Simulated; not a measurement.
# SiH3BrCl at 11 levels of theory: results, times and hardware

SiH3BrCl has 6 atoms, and is taken here with a charge of −1 and with spin multiplicity 1. A run at the CCSD(T)/def2-TZVPPD level (207 basis functions) needed 62 s, on 4 threads of an Arm Neoverse V1. Every run below took under five minutes.

Neighbour distances: Si–Br 2.59 Å, Si–Cl 2.27 Å, Si–H 1.48 Å. Single points, run with an electronic-structure code. Each run used 4 threads of an Arm Neoverse V1.

| Method | Basis | Energy (hartree) | Correlation energy (hartree) | HOMO–LUMO gap (eV) | Wall time | Notes |
| --- | --- | --- | --- | --- | --- | --- |
| PBE-D4 | def2-TZVPPD (207 functions) | −3325.09886 | – | – | 1.5 s |  |
| revPBE-D4 | def2-TZVPPD (207 functions) | −3325.47176 | – | – | 1.6 s |  |
| B97M-V | def2-TZVPPD (207 functions) | −3325.16840 | – | – | 7.0 s |  |
| r²SCAN-D4 | def2-TZVPPD (207 functions) | −3325.75475 | – | – | 3.6 s |  |
| HF | STO-3G (39 functions) | −3286.57828 | – | – | 0.10 s |  |
| HSE06-D4 | def2-TZVPPD (207 functions) | −3325.24632 | – | – | 2.7 s |  |
| PBE0-D4 | def2-TZVPPD (207 functions) | −3325.25695 | – | 6.35 | 2.6 s |  |
| ωB97M-V | def2-TZVPPD (207 functions) | −3325.63089 | – | – | 7.5 s |  |
| B2PLYP | def2-TZVPPD (207 functions) | −3325.19004 | – | – | 4.1 s | 19 frozen orbitals |
| MP2 | def2-QZVPPD (352 functions) | −3323.79392 | −0.97170 | – | 11 s | 19 frozen orbitals |
| CCSD(T) | def2-TZVPPD (207 functions) | −3323.44072 | −0.68846 | – | 62 s | 19 frozen orbitals |

On like hardware and at like settings, ωB97M-V/def2-TZVPPD took about 5.0 times as long as PBE-D4/def2-TZVPPD, B2PLYP/def2-TZVPPD about 2.7 times and CCSD(T)/def2-TZVPPD about 41 times. No ratio to PBE-D4/def2-TZVPPD is drawn for MP2/def2-QZVPPD, since the runs differ in settings.

The CCSD(T)/def2-TZVPPD run was launched with `dft run in.yaml --threads 4 --pin off --events-out ev --progress --plain --max-ram 9574MiB`.

Each time is the wall time of a single run on a shared host, where other jobs can slow it. The times of the program are those of a development build of December 2026. Unless noted, its times include a search for a lower state from other starts. The results hold for the settings shown, and need not be converged.
